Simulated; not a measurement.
# The cost of calculations on Ga2GeH6

Ga2GeH6 has 9 atoms, and is taken here with a charge of −1 and with spin multiplicity 2. A run at the CAM-B3LYP/def2-TZVPD level (216 basis functions) needed 13 s, on 4 threads of an AMD EPYC 9R45 (Zen 5). Every run below took under a minute.

Neighbour distances: Ga–Ge 2.42 Å, Ga–Ga 2.36 Å, Ge–H 1.53 to 1.58 Å, Ga–H 1.60 to 1.65 Å. The geometry need not be a minimum. Single point with forces, computed with an electronic-structure code. Settings: def2-TZVPD (216 functions); unrestricted. CAM-B3LYP took 13 s on 4 threads of an AMD EPYC 9R45 (Zen 5). Result: energy −5930.67518 hartree.

Another geometry was used too. Neighbour distances: Ga–Ge 2.51 Å, Ga–Ga 2.31 Å, Ge–H 1.28 to 1.56 Å, Ga–H 1.48 to 1.91 Å. The geometry need not be a minimum. Single point, computed with an electronic-structure code. Settings: x2c-TZVPPall (228 functions); unrestricted; density fitting. wPBEh took 6.5 s on 4 threads of an AMD EPYC 9R45 (Zen 5). Result: energy −5989.32713 hartree.

The CAM-B3LYP/def2-TZVPD run was launched with `dft run in.yaml --threads 4 --pin off --events-out ev --progress --plain --max-ram 10444MiB`.

Times are wall-clock times, each measured once on a host shared with other jobs, which makes it rough. The program was a development build of December 2026, and later builds may differ in speed. Unless noted, its times include a search for a lower state from other starts. The results hold for the settings shown, and need not be converged.
